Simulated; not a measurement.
How long does CCSD(T) take for C5?

C5 has 5 atoms, and is taken here as neutral and with spin multiplicity 1. A run at the CCSD(T)/def2-TZVPP level (155 basis functions) needed 12 s, on 4 threads of an Arm Neoverse V2, building on an earlier run.

Neighbour distances: C–C 1.30 to 1.31 Å. Single points, computed with an electronic-structure code. Settings: no search from other starts. Each one ran with 4 threads of an Arm Neoverse V2.

Method     Basis                       Energy (hartree)  Correlation energy (hartree)  HOMO–LUMO gap (eV)  Wall time  Notes
LDA        def2-TZVP (155 functions)   −188.50539        –                             2.08                0.45 s     started from an earlier run
PBE-D4     def2-TZVP (155 functions)   −190.03888        –                             2.28                0.75 s     started from an earlier run
r²SCAN-D4  def2-TZVP (155 functions)   −190.15534        –                             2.76                1.6 s      started from an earlier run
HF         STO-3G (25 functions)       −186.60883        –                             10.30               0.10 s
BHLYP-D4   def2-TZVP (155 functions)   −190.14283        –                             5.99                1.0 s      started from an earlier run
HSE06-D4   def2-TZVP (155 functions)   −190.01303        –                             3.60                1.1 s      started from an earlier run
PBE0-D4    def2-TZVP (155 functions)   −190.02199        –                             4.33                1.0 s      started from an earlier run
B2PLYP     def2-TZVP (155 functions)   −190.11435        –                             –                   3.8 s      5 frozen orbitals; started from an earlier run; also forces
MP2        def2-TZVP (155 functions)   −189.78383        −0.70947                      –                   1.0 s      5 frozen orbitals; started from an earlier run
RPA@PBE    def2-TZVP (155 functions)   −190.14839        −1.12895                      –                   1.6 s      5 frozen orbitals; started from an earlier run
CCSD(T)    def2-TZVPP (155 functions)  −189.83910        −0.76474                      –                   12 s       5 frozen orbitals; started from an earlier run

No ratio to PBE-D4/def2-TZVP is drawn for the higher levels, because of different settings or a start from an earlier run.

Neighbour distances at the start: C–C 1.28 to 1.30 Å. Geometry optimisations, computed with an electronic-structure code. Settings: cc-pVTZ (150 functions).

Method  Energy (hartree)  Correlation energy (hartree)  Wall time  Hardware                    Notes
PBE     −190.03022        –                             4.7 s      4 threads, Arm Neoverse N1
r²SCAN  −190.15182        –                             7.0 s      4 threads, Arm Neoverse V1
B3LYP   −190.27115        –                             5.3 s      4 threads, Arm Neoverse V1
B2PLYP  −190.11078        –                             18 s       4 threads, Arm Neoverse V1  5 frozen orbitals
MP2     −189.78155        −0.70945                      7.4 s      4 threads, Arm Neoverse V1  5 frozen orbitals

No ratio to PBE is drawn for the higher levels, since the runs differ in hardware.

The CCSD(T)/def2-TZVPP run was launched with:
    dft run in.yaml --threads 4 --pin off --events-out ev --progress --plain --max-ram 3916MiB

Times are wall-clock times, each measured once on a shared host, where other jobs can slow it. The program was a development build of December 2026, and later builds may differ in speed. Unless noted, its times include a search for a lower state from other starts. Results belong to these settings; their convergence is not shown here.
